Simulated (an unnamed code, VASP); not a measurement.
# How long does r²SCAN take for Hf2N?

The system is a crystal of composition Hf2N. A relaxation of cell and atoms at the r²SCAN level (9 atoms, 6×6×4 k mesh) finished in 77 s in the unnamed code, on 2 threads of an Intel Xeon 6975P-C (Granite Rapids).

Starting cell: 9 atoms, space group P-31m, edges of 5.378, 5.378 and 5.011 Å, angles of 90°, 90° and 120°, 13.95 Å³ per atom. Relaxation of cell and atoms, computed with the unnamed code. Settings: plane waves to 500 eV with PAW; a 6×6×4 k mesh; no spin polarisation. r²SCAN took 77 s on 2 threads of an Intel Xeon 6975P-C (Granite Rapids). Result: relaxed volume 15.28 Å³/atom, no gap.

Starting cell: 9 atoms, space group P-31m, edges of 5.351, 5.351 and 4.993 Å, angles of 90°, 90° and 120°, 13.76 Å³ per atom. Relaxation of cell and atoms, run with VASP 6.6.1. Settings: plane waves to 600 eV with PAW (Hf_pv, N); a 6×6×4 k mesh; no spin polarisation; PBEsol. Result: relaxed volume 14.91 Å³/atom, no gap.

The r²SCAN run was launched with `dft run input.yaml --threads 2 --pin off --max-ram 5120MiB --backend cpu --events-out ev --progress --plain --runs-dir out`.

Times are wall-clock times, each measured once on a shared host, where other jobs can slow it. The times of the unnamed code are those of a development build of December 2026. The results hold for the settings shown, and need not be converged.
